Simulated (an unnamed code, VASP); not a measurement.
# The cost of calculations on CaSnTe3

The system is a crystal of composition CaSnTe3. A relaxation of cell and atoms at the r²SCAN+rVV10 level (10 atoms, 6×6×2 k mesh) finished in 5.8 min in the unnamed code, on 4 threads of an Arm Neoverse V1.

Starting cell: 10 atoms, space group Cmcm, edges of 6.774, 6.774 and 11.086 Å, angles of 90°, 90° and 143°, 30.61 Å³ per atom. Relaxation of cell and atoms, run with the unnamed code. Further output: fields on a grid. Settings: plane waves to 500 eV with PAW; a 6×6×2 k mesh; no spin polarisation. r²SCAN+rVV10 took 5.8 min on 4 threads of an Arm Neoverse V1. Result: relaxed volume 31.20 Å³/atom, no gap.

The cell is the same as at the start above. Single point with forces, stress and fields on a grid, computed with VASP 6.6.1. Settings: plane waves to 500 eV with PAW (Ca_sv, Sn_d, Te); a 6×6×2 k mesh; no spin polarisation; PBEsol. Result: no gap, pressure 0.1 GPa, largest force 0.016 eV/Å.

The r²SCAN+rVV10 run was launched with `dft run input.yaml --threads 4 --pin off --max-ram 4608MiB --backend cpu --events-out ev --progress --plain --runs-dir out`.

Each time is the wall time of a single run on a shared host, where other jobs can slow it. The times of the unnamed code are those of a development build of December 2026. The results hold for the settings shown, and need not be converged.
